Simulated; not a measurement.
C2H4MgO: results and run times by method

C2H4MgO has 8 atoms, and is taken here as neutral and with spin multiplicity 1. A run at the CCSD(T)/def2-TZVPP level (181 basis functions) took 90 s, on 2 threads of an Arm Neoverse V1.

Neighbour distances include: Mg–C 2.05 Å, C–O 1.17 Å, C–C 1.30 Å, Mg–H 1.70 Å. No bond of normal length joins C2H2MgO and H2, which come within 2.41 Å. Single points, computed with an electronic-structure code. Settings: def2-TZVPP (181 functions). Each run used 2 threads of an Arm Neoverse V1.

Method     Energy (hartree)  Correlation energy (hartree)  HOMO–LUMO gap (eV)  Wall time  Notes
PBE-D4     −353.61831        –                             –                   2.2 s
r²SCAN-D4  −353.81220        –                             –                   4.3 s
B3LYP-D4   −353.95853        –                             –                   3.0 s
PBE0-D4    −353.63602        –                             6.03                3.0 s
ωB97M-V    −353.84522        –                             –                   10 s
CCSD(T)    −353.35662        −0.82536                      –                   90 s       4 frozen orbitals

At the same numerical settings on the same kind of machine, r²SCAN-D4 took about 2.0 times as long as PBE-D4, ωB97M-V about 4.6 times and CCSD(T) about 41 times.

The CCSD(T) run was launched with:
    dft run in.yaml --threads 2 --pin off --events-out ev --progress --plain --max-ram 4352MiB

Each time is the wall time of a single run on a shared host, where other jobs can slow it. The program was a development build of December 2026, and later builds may differ in speed. Unless noted, its times include a search for a lower state from other starts. The results hold for the settings shown, and need not be converged.
